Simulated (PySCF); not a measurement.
# C6H11Br at 2 levels of theory: results, times and hardware

C6H11Br (SMILES BrC1CCCCC1) has 18 atoms, and is taken here as neutral and with spin multiplicity 1. A TDDFT calculation at the ωB97X-D/def2-SVPD level (249 basis functions) took 2.4 min in PySCF, on 1 thread of an Intel Xeon at 2.5 GHz.

Neighbour distances: C–Br 1.98 Å, C–C 1.52 to 1.53 Å, C–H 1.10 to 1.11 Å. TDDFT calculation with polarisability, computed with PySCF 2.14.0 (with in-house routines). Settings: def2-SVPD (249 functions); density fitting; continuum solvent, acetone. ωB97X-D (6 singlets) took 2.4 min on 1 thread of an Intel Xeon at 2.5 GHz. Result: lowest singlet excitation 6.24 eV, HOMO–LUMO gap 11.22 eV.

Another geometry was used too. Neighbour distances: C–Br 1.98 Å, C–C 1.52 to 1.53 Å, C–H 1.09 Å. Single point, run with PySCF 2.14.0 (with in-house routines). Settings: def2-SVP (171 functions); density fitting; continuum solvent, acetone. TPSS took 22 s on 1 thread of an Arm Neoverse V2. Result: energy −2808.91580 hartree, HOMO–LUMO gap 5.96 eV, dipole 3.21 D.

Times are wall-clock times, each measured once on a shared host, where other jobs can slow it. The results hold for the settings shown, and need not be converged.
